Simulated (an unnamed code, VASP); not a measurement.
# MoS2 at 3 levels of theory: results, times and hardware

The system is a crystal of composition MoS2. A run at the r²SCAN level (6 atoms, 4×4×8 k mesh) finished in 8.3 min in VASP, with 1 MPI rank on an AMD EPYC 7R13 (Zen 3).

Cell: 6 atoms, space group P4_2/mnm, edges of 5.843, 5.843 and 3.241 Å, angles of 90°, 18.44 Å³ per atom. Single points with forces and stress, computed with VASP 6.6.1. Settings: a 4×4×8 k mesh; no spin polarisation.

| Method | Basis | Gap (eV) | Pressure (GPa) | Largest force (eV/Å) | Wall time | Hardware |
| --- | --- | --- | --- | --- | --- | --- |
| PBE | PAW (Mo_sv, S), 500 eV | none | 1.2 | 0.065 | 74 s | 1 MPI rank, Intel Xeon Platinum 8481C (Sapphire Rapids) |
| r²SCAN | PAW (Mo_sv, S), 520 eV | none | 0.1 | 0.007 | 8.3 min | 1 MPI rank, AMD EPYC 7R13 (Zen 3) |

No ratio is drawn from the two times, since the runs differ in hardware and settings. The time of r²SCAN includes a first step with PBE, which took 2.3 min.

Starting cell: 6 atoms, space group P4_2/mnm, edges of 5.823, 5.823 and 3.166 Å, angles of 90°, 17.89 Å³ per atom. Relaxation of cell and atoms, run with the unnamed code. Further output: fields on a grid. Settings: plane waves to 500 eV with PAW; a 4×4×8 k mesh; no spin polarisation. r²SCAN+rVV10 result: relaxed volume 18.29 Å³/atom, no gap.

Each step of the r²SCAN run was launched with `mpirun -np 1 vasp_std > vasp.out`.

Each time is the wall time of a single run on a shared host, where other jobs can slow it. The unnamed code was a development build of December 2026. Results belong to these settings; their convergence is not shown here.
